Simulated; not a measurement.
# C2H7ClOSi: results and run times by method

C2H7ClOSi (SMILES C[Si](C)(O)Cl) has 12 atoms, and is taken here as neutral and with spin multiplicity 3, which need not be its ground state. A run at the PBE0/def2-SVPD level (170 basis functions) needed 47 s, on 2 threads of an AMD EPYC (Zen 3). Every run below took under a minute.

Neighbour distances include: Si–Cl 2.10 Å, Si–O 1.67 Å, Si–C 1.86 to 1.87 Å, O–H 0.96 Å. Single point, run with an electronic-structure code. Settings: def2-SVPD (170 functions); unrestricted. PBE0 took 47 s on 2 threads of an AMD EPYC (Zen 3). Result: energy −904.42124 hartree.

Another geometry was used too. Neighbour distances include: Si–Cl 2.08 Å, Si–O 1.64 Å, Si–C 1.85 to 1.86 Å, O–H 0.96 Å. Single point with forces, computed with an electronic-structure code. Settings: def2-TZVPD (266 functions); restricted open-shell. BLYP took 22 s on 4 threads of an Arm Neoverse V2. Result: energy −905.25788 hartree, dipole 3.19 D.

The PBE0/def2-SVPD run was launched with `dft run input.yaml --threads 2 --pin off --max-ram 5220MiB --events-out events.jsonl --progress --plain --runs-dir runs`.

Times are wall-clock times, each measured once on a shared host, where other jobs can slow it. The program was a development build of December 2026, and later builds may differ in speed. Unless noted, its times include a search for a lower state from other starts. Results belong to these settings; their convergence is not shown here.
